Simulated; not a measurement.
C6In at 3 levels of theory: results, times and hardware

C6In has 7 atoms, and is taken here as neutral and with spin multiplicity 2. A run at the PBE0-D4/def2-TZVP level (236 basis functions) finished in 7.5 s, on 4 threads of an Arm Neoverse V2. Every run below took under a minute.

Neighbour distances: In–C 2.57 Å, C–C 1.31 to 1.89 Å. Single points, run with an electronic-structure code. Settings: def2-TZVP (236 functions); unrestricted; no search from other starts; core potential. Each run used 4 threads of an Arm Neoverse V2.

Method      Energy (hartree)  Wall time  Notes
PBE-D4      −418.28049        3.8 s      started from an earlier run
PBE0-D4     −418.26433        7.5 s
r²SCANh-D4  −418.45083        11 s       started from an earlier run

No ratio to PBE-D4 is drawn for PBE0-D4 or r²SCANh-D4, because of different settings or a start from an earlier run.

The PBE0-D4 run was launched with:
    dft run in.yaml --threads 4 --pin off --events-out ev --progress --plain --max-ram 4787MiB

Each time is the wall time of a single run on a shared host, where other jobs can slow it. The times of the program are those of a development build of December 2026. The results hold for the settings shown, and need not be converged.
